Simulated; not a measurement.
# The cost of calculations on LaScO3

The system is a crystal of composition LaScO3. A run at the r²SCAN level (10 atoms, 6×6×2 k mesh) needed 8.7 s, on 1 thread of an Intel Xeon 6975P-C (Granite Rapids). Every run below took under ten seconds.

Cell: 10 atoms, space group P6_3/mmc, edges of 3.771, 3.771 and 12.396 Å, angles of 90°, 90° and 120°, 15.26 Å³ per atom. Single points with forces and stress, computed with an electronic-structure code. Settings: no spin polarisation. Hardware for each run: 1 thread of an Intel Xeon 6975P-C (Granite Rapids).
- PBE (plane waves to 420 eV with PAW; 6×6×1 mesh): 2.5 s; gap 3.28 eV, pressure 0.1 GPa, largest force 0.006 eV/Å
- r²SCAN (plane waves to 500 eV with PAW; 6×6×2 mesh): 8.7 s; gap 3.70 eV, pressure −1.7 GPa, largest force 0.105 eV/Å

No cost ratio is given, since the runs differ in settings.

The r²SCAN run was launched with `dft run input.yaml --threads 1 --pin off --max-ram 2560MiB --backend cpu --events-out ev --progress --plain --runs-dir out`.

Each time is the wall time of a single run on a shared host, where other jobs can slow it. The program was a development build of December 2026, and later builds may differ in speed. Gaps are read on the k mesh, which can miss the band edges. Results belong to these settings; their convergence is not shown here.
